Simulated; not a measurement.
# The cost of calculations on ScSi71N95

The system is a supercell of composition ScSi71N95 with a charge of −1 per cell. A run at the HSE06 level (167 atoms, 1×1×1 k mesh) needed 78 s, on one NVIDIA H100 GPU and 4 threads of an AMD EPYC 7R13 (Zen 3), building on an earlier run. Every run below took under five minutes.

Cell: 167 atoms, edges of 13.273, 13.273 and 11.705 Å, angles of 90°, 90° and 120°, 10.69 Å³ per atom. Single points with forces, run with an electronic-structure code. Settings: a 1×1×1 k mesh; spin-polarised; total moment held. Each run used one NVIDIA H100 GPU and 4 threads of an AMD EPYC 7R13 (Zen 3).
- PBE (plane waves to 420 eV with PAW (an earlier set); started from an earlier run): 4.7 s; gap 0.70 eV, largest force 0.018 eV/Å, net moment 1.00 μB
- r²SCAN (plane waves to 500 eV with PAW (an earlier set)): 7.9 s; gap 1.19 eV, largest force 0.349 eV/Å, net moment 1.00 μB
- HSE06 (plane waves to 420 eV with PAW (an earlier set); started from an earlier run; also populations, field gradients and analysis of states): 78 s; gap 1.75 eV, largest force 0.398 eV/Å, net moment 1.00 μB

No ratio to PBE is drawn for r²SCAN or HSE06, since the runs differ in settings. From PBE to HSE06 the gap goes from 0.70 to 1.75 eV.

Each time is the wall time of a single run on a shared host, where other jobs can slow it. Other jobs may have used the GPU too. The program was a development build of December 2026, and later builds may differ in speed. With spin, its times can include a search for a lower state. Gaps lie between the cell's highest filled and lowest empty level on the k mesh. The results hold for the settings shown, and need not be converged.
